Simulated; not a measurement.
# The cost of calculations on SiH2S2BrCl

SiH2S2BrCl has 7 atoms, and is taken here with a charge of +1 and with spin multiplicity 2. A run at the ωB97M-V/6-31G* level (108 basis functions) finished in 46 s, on 4 threads of an Arm Neoverse N1. Every run below took under a minute.

Neighbour distances: Si–Br 2.21 Å, Si–Cl 2.05 Å, Si–S 2.11 Å, S–H 1.34 Å. Single point with forces, computed with an electronic-structure code. Settings: def2-mTZVPP (154 functions); unrestricted. r²SCAN took 44 s on 4 threads of an Arm Neoverse N1. Result: energy −4121.15694 hartree.

Another geometry was used too. Neighbour distances: Si–Br 2.77 Å, Si–Cl 2.56 Å, Si–S 2.64 Å, S–H 1.68 Å. The geometry need not be a minimum. Single point with forces, computed with an electronic-structure code. Settings: 6-31G* (108 functions); unrestricted. ωB97M-V took 46 s on 4 threads of an Arm Neoverse N1. Result: energy −4120.36401 hartree.

The ωB97M-V/6-31G* run was launched with `dft run in.yaml --threads 4 --pin off --events-out ev --progress --plain --max-ram 10444MiB`.

Each time is the wall time of a single run on a shared host, where other jobs can slow it. The times of the program are those of a development build of December 2026. Unless noted, its times include a search for a lower state from other starts. Results belong to these settings; their convergence is not shown here.
